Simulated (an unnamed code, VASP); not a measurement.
# Timings for BSi24O48: PBE, HSE06 and more

The system is a supercell of composition BSi24O48 with a charge of +3 per cell. A run at the HSE06 level (73 atoms, 1×1×1 k mesh) took 5.4 s in the unnamed code, on one NVIDIA H100 GPU and 4 threads of an AMD EPYC 7R13 (Zen 3), building on an earlier run.

Cell: 73 atoms, edges of 10.042, 10.042 and 11.019 Å, angles of 90°, 90° and 120°, 13.18 Å³ per atom. Single points with forces, computed with the unnamed code. Settings: a 1×1×1 k mesh; no spin polarisation. Hardware for each run: one NVIDIA H100 GPU and 4 threads of an AMD EPYC 7R13 (Zen 3).
- PBE (plane waves to 420 eV with PAW (an earlier set); started from an earlier run): 1.4 s; gap 3.95 eV, largest force 0.022 eV/Å
- r²SCAN (plane waves to 500 eV with PAW (an earlier set)): 2.0 s; gap 4.66 eV, largest force 0.360 eV/Å
- HSE06 (plane waves to 420 eV with PAW (an earlier set); started from an earlier run; also populations and analysis of states): 5.4 s; gap 5.82 eV, largest force 0.518 eV/Å

No ratio to PBE is drawn for r²SCAN or HSE06, since the runs differ in settings. From PBE to HSE06 the gap goes from 3.95 to 5.82 eV.

The cell is the same as above. Single points with forces and stress, computed with VASP 6.6.1. Settings: a 1×1×1 k mesh; no spin polarisation.
- PBE (plane waves to 520 eV with PAW (B, O, Si); also fields on a grid): with 1 MPI rank on an Intel Xeon (Emerald Rapids); largest force 0.091 eV/Å
- r²SCAN (plane waves to 580 eV with PAW (B, O, Si)): with 1 MPI rank on an Intel Xeon; largest force 0.358 eV/Å
- HSE06 (plane waves to 520 eV with PAW (B, O, Si); PRECFOCK = Fast): on one NVIDIA H100 GPU and 4 MPI ranks on an AMD EPYC 7R13 (Zen 3); largest force 0.478 eV/Å

Each step of the HSE06 (VASP) run was launched with `mpirun -np 4 vasp_gam > vasp.out`.

Each time is the wall time of a single run on a host shared with other jobs, which makes it rough. Other jobs may have used the GPU too. The unnamed code was a development build of December 2026, and later builds may differ in speed. Gaps lie between the cell's highest filled and lowest empty level on the k mesh. The 1×1×1 mesh is coarse, and a denser one would cost more. Results belong to these settings; their convergence is not shown here.
